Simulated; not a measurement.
What PBE and HSE06 cost for Si15C15N

The system is a supercell of composition Si15C15N with a charge of +1 per cell. A run at the HSE06 level (31 atoms, 1×1×1 shifted k mesh) needed 15 s, on 8 threads of an Arm Neoverse V1, building on an earlier run. Every run below took under a minute.

Cell: 31 atoms, edges of 6.188, 6.188 and 10.129 Å, angles of 90°, 90° and 120°, 10.83 Å³ per atom. Single points with forces, run with an electronic-structure code. Settings: a 1×1×1 shifted k mesh; no spin polarisation. Hardware for each run: 8 threads of an Arm Neoverse V1.

Method  Basis                         Gap (eV)  Largest force (eV/Å)  Wall time  Notes
LDA     PAW (an earlier set), 420 eV  0.51      0.294                 1.7 s
PBE     PAW (an earlier set), 550 eV  0.52      0.024                 2.5 s
r²SCAN  PAW (an earlier set), 500 eV  0.59      0.186                 3.7 s
HSE06   PAW (an earlier set), 420 eV  1.12      0.391                 15 s       started from an earlier run; also populations and analysis of states

No ratio to PBE is drawn for r²SCAN or HSE06, since the runs differ in settings. From LDA to HSE06 the gap goes from 0.51 to 1.12 eV. At one k point in this cell, the results of HSE06 may be off.

The HSE06 run was launched with:
    dft run input.yaml --threads 8 --pin off --max-ram 18841MiB --backend cpu --events-out ev --progress --plain --runs-dir out

Times are wall-clock times, each measured once on a host shared with other jobs, which makes it rough. The program was a development build of December 2026, and later builds may differ in speed. Gaps lie between the cell's highest filled and lowest empty level on the k mesh. The 1×1×1 mesh is coarse, and a denser one would cost more. Results belong to these settings; their convergence is not shown here.
